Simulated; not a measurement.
# What PBE and CCSD(T) cost for Sn4H2

Sn4H2 has 6 atoms, and is taken here as neutral and with spin multiplicity 3, which need not be its ground state. A run at the CCSD(T)/def2-SVP level (114 basis functions) finished in 1.8 min, on 4 threads of an Arm Neoverse V1, building on an earlier run.

Neighbour distances: Sn–Sn 2.85 to 3.46 Å, Sn–H 1.76 to 2.04 Å. Single points, computed with an electronic-structure code. Settings: unrestricted; no search from other starts; core potential; started from an earlier run. Each run used 4 threads of an Arm Neoverse V1.

| Method | Basis | Energy (hartree) | Correlation energy (hartree) | Wall time | Notes |
| --- | --- | --- | --- | --- | --- |
| LDA | def2-TZVP (212 functions) | −857.13027 | – | 3.1 s |  |
| PBE-D4 | def2-TZVP (212 functions) | −858.47484 | – | 6.5 s |  |
| r²SCAN-D4 | def2-TZVP (212 functions) | −858.78830 | – | 15 s |  |
| PBE0-D4 | def2-TZVP (212 functions) | −858.49485 | – | 15 s |  |
| PBE-QIDH | def2-TZVP (212 functions) | −857.68080 | – | 24 s | 16 frozen orbitals |
| MP2 | def2-TZVP (212 functions) | −855.84685 | −1.24644 | 18 s | 16 frozen orbitals |
| CCSD(T) | def2-SVP (114 functions) | −855.02955 | −0.45447 | 1.8 min | 16 frozen orbitals |

No ratio to PBE-D4/def2-TZVP is drawn for the higher levels, because of different settings or a start from an earlier run. ⟨S²⟩ of the unrestricted determinant reaches 2.20, against 2.00 for a pure spin state.

The CCSD(T)/def2-SVP run was launched with `dft run in.yaml --threads 4 --pin off --events-out ev --progress --plain --max-ram 4787MiB`.

Each time is the wall time of a single run on a host shared with other jobs, which makes it rough. The times of the program are those of a development build of December 2026. The results hold for the settings shown, and need not be converged.
